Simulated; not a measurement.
# Nb5H11O18 at 2 levels of theory: results, times and hardware

Nb5H11O18 has 34 atoms, and is taken here as neutral and with spin multiplicity 3, which need not be its ground state. A run at the PBE0-D4/def2-TZVP level (824 basis functions) needed 32 s, on one NVIDIA H100 GPU and 2 threads of an AMD EPYC 7R13 (Zen 3). Every run below took under a minute.

Neighbour distances: Nb–Nb 3.05 to 4.09 Å, Nb–O 1.72 to 2.73 Å, Nb–H 2.35 Å, O–H 0.97 to 1.05 Å. Single points, computed with an electronic-structure code. Settings: def2-TZVP (824 functions); unrestricted; no search from other starts; density fitting; core potential. Each run used one NVIDIA H100 GPU and 2 threads of an AMD EPYC 7R13 (Zen 3).

| Method | Energy (hartree) | Wall time | Notes |
| --- | --- | --- | --- |
| PBE-D4 | −1646.15695 | 15 s | started from an earlier run |
| PBE0-D4 | −1645.81604 | 32 s |  |

No cost ratio is given, since the runs differ in settings.

The PBE0-D4 run was launched with `dft run in.yaml --threads 2 --pin off --events-out ev --progress --plain --max-ram 31744MiB --backend cuda --devices 0, --max-vram 18GiB`.

Times are wall-clock times, each measured once on a shared host, where other jobs can slow it. Other jobs may have used the GPU too. The program was a development build of December 2026, and later builds may differ in speed. The results hold for the settings shown, and need not be converged.
